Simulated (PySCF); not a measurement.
# How long does B3LYP take for CH5GeNOSi?

CH5GeNOSi (SMILES N#[C][GeH2][O][SiH3]) has 10 atoms, and is taken here as neutral and with spin multiplicity 1. An NMR calculation at the B3LYP/pcSseg-2 level (284 basis functions) took 47 s in PySCF, on 1 thread of an Arm Neoverse V1. Every run below took under a minute.

Neighbour distances include: Ge–O 1.76 Å, Ge–C 1.93 Å, Si–O 1.67 Å, C–N 1.16 Å. NMR calculations, computed with PySCF 2.14.0 (with in-house routines). Settings: pcSseg-2 (284 functions); density fitting. Hardware for each run: 1 thread of an Arm Neoverse V1.

| Method | Mean C shielding (ppm) | Mean H shielding (ppm) | HOMO–LUMO gap (eV) | Wall time |
| --- | --- | --- | --- | --- |
| BP86 | 57.2 | 25.80 | 5.32 | 56 s |
| PBE | 56.7 | 25.75 | 5.28 | 57 s |
| B3LYP | 53.8 | 26.21 | 7.20 | 47 s |
| CAM-B3LYP | 53.5 | 26.19 | 10.08 | 55 s |
| PBE0 | 56.8 | 26.04 | 7.63 | 46 s |

On like hardware and at like settings, PBE0 took about 0.81 times as long as PBE. A ratio under one can come from fewer iterations or a quieter host.

Times are wall-clock times, each measured once on a host shared with other jobs, which makes it rough. The results hold for the settings shown, and need not be converged.
